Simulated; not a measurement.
# The cost of calculations on OsP4Cl2F12

OsP4Cl2F12 has 19 atoms, and is taken here as neutral and with spin multiplicity 1. A run at the RPA@PBE/def2-SVP level (308 basis functions) finished in 5.5 s, on one NVIDIA H100 GPU and 2 threads of an AMD EPYC 7R13 (Zen 3), building on an earlier run. Every run below took under ten seconds.

Neighbour distances: Os–Cl 2.44 to 2.45 Å, Os–P 2.22 to 2.31 Å, P–F 1.58 to 1.60 Å. Single points, run with an electronic-structure code. Settings: no search from other starts; core potential; started from an earlier run. Hardware for each run: one NVIDIA H100 GPU and 2 threads of an AMD EPYC 7R13 (Zen 3).
- PBE-D4 (def2-SVP, 308 functions): 3.0 s; energy −3571.53086 hartree, HOMO–LUMO gap 3.36 eV
- r²SCAN-D4 (def2-TZVP, 634 functions; density fitting): 5.5 s; energy −3575.39435 hartree, HOMO–LUMO gap 3.86 eV
- PBE0-D4 (def2-SVP, 308 functions): 3.9 s; energy −3571.61797 hartree, HOMO–LUMO gap 5.55 eV
- MP2 (def2-SVP, 308 functions; 42 frozen orbitals): 3.9 s; energy −3567.28558 hartree, correlation energy −3.44755 hartree
- RPA@PBE (def2-SVP, 308 functions; 42 frozen orbitals): 5.5 s; energy −3568.51593 hartree, correlation energy −4.93300 hartree

No ratio to PBE-D4/def2-SVP is drawn for the higher levels, because of different settings or a start from an earlier run.

The RPA@PBE/def2-SVP run was launched with `dft run in.yaml --threads 2 --pin off --events-out ev --progress --plain --max-ram 22528MiB --backend cuda --devices 0, --max-vram 18GiB`.

Each time is the wall time of a single run on a host shared with other jobs, which makes it rough. Other jobs may have used the GPU too. The program was a development build of December 2026, and later builds may differ in speed. Results belong to these settings; their convergence is not shown here.
